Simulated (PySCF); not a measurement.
C5H5FO2 at 2 levels of theory: results, times and hardware

C5H5FO2 (SMILES O=CC1=C(F)OCC1) has 13 atoms, and is taken here as neutral and with spin multiplicity 1. A TDDFT calculation at the PBE0/def2-SVPD level (209 basis functions) needed 37 s in PySCF, on 1 thread of an Arm Neoverse V2.

Neighbour distances: C–F 1.32 Å, C–O 1.21 to 1.44 Å, C–C 1.35 to 1.54 Å, C–H 1.09 to 1.11 Å. TDDFT calculations with polarisability, computed with PySCF 2.14.0 (with in-house routines). Settings: def2-SVPD (209 functions); density fitting. Hardware for each run: 1 thread of an Arm Neoverse V2.

Method  Lowest singlet excitation (eV)  HOMO–LUMO gap (eV)  Wall time  Notes
PBE0    4.00                            5.78                37 s       6 singlets and 2 triplets; also fields on a grid
ωB97X   4.24                            10.15               44 s       6 singlets and 2 triplets

No ratio is drawn from the two times, since the runs differ in settings.

Times are wall-clock times, each measured once on a shared host, where other jobs can slow it. The results hold for the settings shown, and need not be converged.
